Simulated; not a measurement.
# Na3Li3 at 2 levels of theory: results, times and hardware

Na3Li3 has 6 atoms, and is taken here with a charge of −1 and with spin multiplicity 2. A run at the PBE0/def2-TZVPD level (156 basis functions) took 11 s, on 4 threads of an Arm Neoverse V2, building on an earlier run.

Neighbour distances: Na–Na 4.09 to 4.14 Å, Na–Li 3.16 to 3.52 Å, Li–Li 2.94 to 3.12 Å. Single points, run with an electronic-structure code. Settings: def2-TZVPD (156 functions); unrestricted; no search from other starts; started from an earlier run. Each one ran with 4 threads of an Arm Neoverse V2.
- PBE: 3.5 s; energy −509.06563 hartree
- PBE0: 11 s; energy −509.11567 hartree

No cost ratio is given, because of a start from an earlier run. The highest filled level lies above zero in at least one run, where the extra charge is then held only by the finite basis.

The PBE0 run was launched with `dft run in.yaml --threads 4 --pin off --events-out ev --progress --plain --max-ram 3916MiB`.

Each time is the wall time of a single run on a shared host, where other jobs can slow it. The times of the program are those of a development build of December 2026. The results hold for the settings shown, and need not be converged.
